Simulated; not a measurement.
# C4H14InN: results and run times by method

C4H14InN has 20 atoms, and is taken here as neutral and with spin multiplicity 3, which need not be its ground state. A run at the PBE0-D4/def2-TZVP level (289 basis functions) took 75 s, on 4 threads of an Arm Neoverse V1.

Neighbour distances include: In–N 2.42 Å, In–C 2.19 Å, C–N 1.47 Å, N–H 1.02 Å. Single points, computed with an electronic-structure code. Settings: def2-TZVP (289 functions); unrestricted; no search from other starts; core potential. Hardware for each run: 4 threads of an Arm Neoverse V1.

| Method | Energy (hartree) | Wall time | Notes |
| --- | --- | --- | --- |
| PBE-D4 | −405.33773 | 24 s | started from an earlier run |
| r²SCAN-D4 | −405.56182 | 50 s | started from an earlier run |
| PBE0-D4 | −405.35941 | 75 s |  |

No ratio to PBE-D4 is drawn for r²SCAN-D4 or PBE0-D4, because of different settings or a start from an earlier run.

The PBE0-D4 run was launched with `dft run in.yaml --threads 4 --pin off --events-out ev --progress --plain --max-ram 4787MiB`.

Each time is the wall time of a single run on a shared host, where other jobs can slow it. The times of the program are those of a development build of December 2026. Results belong to these settings; their convergence is not shown here.
